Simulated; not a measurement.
# Si18N23O: results and run times by method

The system is a supercell of composition Si18N23O with a charge of −1 per cell. A run at the HSE06 level (42 atoms, 1×1×1 shifted k mesh) took 4.6 s, on one NVIDIA GB200 GPU and 8 threads of an Arm Neoverse V2. Every run below took under ten seconds.

Cell: 42 atoms, edges of 7.625, 7.625 and 8.731 Å, angles of 90°, 90° and 120°, 10.47 Å³ per atom. Single point with forces, populations and analysis of states, computed with an electronic-structure code. Settings: plane waves to 420 eV with PAW; a 1×1×1 shifted k mesh; no spin polarisation; symmetry off. HSE06 took 4.6 s on one NVIDIA GB200 GPU and 8 threads of an Arm Neoverse V2. Result: gap 4.29 eV, largest force 0.385 eV/Å.

Starting cell: 42 atoms, edges of 7.625, 7.625 and 8.731 Å, angles of 90°, 90° and 120°, 10.47 Å³ per atom. Its atoms' positions may differ from those above. Relaxation of the atoms, computed with an electronic-structure code. Further output: populations. Settings: plane waves to 420 eV with PAW; a 1×1×1 shifted k mesh; no spin polarisation; symmetry off. PBEsol took 6.2 s on one NVIDIA GB200 GPU and 8 threads of an Arm Neoverse V2. Result: gap 3.05 eV.

The HSE06 run was launched with `dft run in.yaml --threads 8 --pin off --max-ram 118750MiB --runs-dir r --events-out ev --progress --plain --backend cuda --devices 0, --max-vram 170GiB`.

Each time is the wall time of a single run on a host shared with other jobs, which makes it rough. Other jobs may have used the GPU too. The program was a development build of December 2026, and later builds may differ in speed. Gaps lie between the cell's highest filled and lowest empty level on the k mesh. The 1×1×1 mesh is coarse, and a denser one would cost more. The results hold for the settings shown, and need not be converged.
